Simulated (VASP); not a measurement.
# What revPBE and r²SCAN cost for RhCu2SiS4

The system is a periodic cell of composition RhCu2SiS4. A run at the r²SCAN level (8 atoms, 4×4×4 k mesh) took 52 min in VASP, with 1 MPI rank on an Intel Xeon (Emerald Rapids).

Cell: 8 atoms, space group P1, edges of 5.484, 5.235 and 6.339 Å, angles of 65.3°, 64.2° and 90.1°, 18.12 Å³ per atom. Single points with forces, stress and populations, run with VASP 6.6.1. Settings: spin-polarised.

| Method | Basis | k mesh | Gap (eV) | Pressure (GPa) | Largest force (eV/Å) | Wall time | Hardware |
| --- | --- | --- | --- | --- | --- | --- | --- |
| revPBE | PAW (Cu, Rh_pv, S, Si), 600 eV | 4×4×4 shifted | none | 2.1 | 1.389 | 13 min | 1 MPI rank, AMD EPYC (Zen 5) |
| r²SCAN | PAW (Cu, Rh_pv, S, Si), 660 eV | 4×4×4 | none | −2.2 | 1.371 | 52 min | 1 MPI rank, Intel Xeon (Emerald Rapids) |

No ratio is drawn from the two times, since the runs differ in hardware and settings. The forces show that the atoms are well away from equilibrium. The time of r²SCAN includes a first step with PBE, which took 15 min.

Each step of the r²SCAN run was launched with `mpirun -np 1 vasp_std > vasp.out`.

Times are wall-clock times, each measured once on a host shared with other jobs, which makes it rough. The results hold for the settings shown, and need not be converged.
